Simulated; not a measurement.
# CBLiMg at 2 levels of theory: results, times and hardware

CBLiMg has 4 atoms, and is taken here as neutral and with spin multiplicity 3, which need not be its ground state. A run at the CCSD(T)/def2-TZVPP level (113 basis functions) took 1.9 min, on 1 thread of an Intel Xeon at 2.5 GHz (Skylake/Cascade Lake). Every run below took under five minutes.

Neighbour distances include: Mg–C 2.05 Å, Mg–B 2.79 Å, B–C 1.38 Å, Li–C 1.90 Å. Single points, run with an electronic-structure code. Settings: unrestricted. Hardware for each run: 1 thread of an Intel Xeon at 2.5 GHz (Skylake/Cascade Lake).

| Method | Basis | Energy (hartree) | Correlation energy (hartree) | Dipole (D) | Wall time | Notes |
| --- | --- | --- | --- | --- | --- | --- |
| PBE0 | def2-TZVPD (126 functions) | −270.22276 | – | 5.12 | 18 s | also forces |
| CCSD(T) | def2-TZVPP (113 functions) | −270.00280 | −0.49300 | – | 1.9 min | 3 frozen orbitals |

No cost ratio is given, since the runs differ in settings.

The CCSD(T)/def2-TZVPP run was launched with `dft run input.yaml --threads 1 --pin off --max-ram 2610MiB --events-out events.jsonl --progress --plain --runs-dir runs`.

Each time is the wall time of a single run on a shared host, where other jobs can slow it. The program was a development build of December 2026, and later builds may differ in speed. Unless noted, its times include a search for a lower state from other starts. Results belong to these settings; their convergence is not shown here.
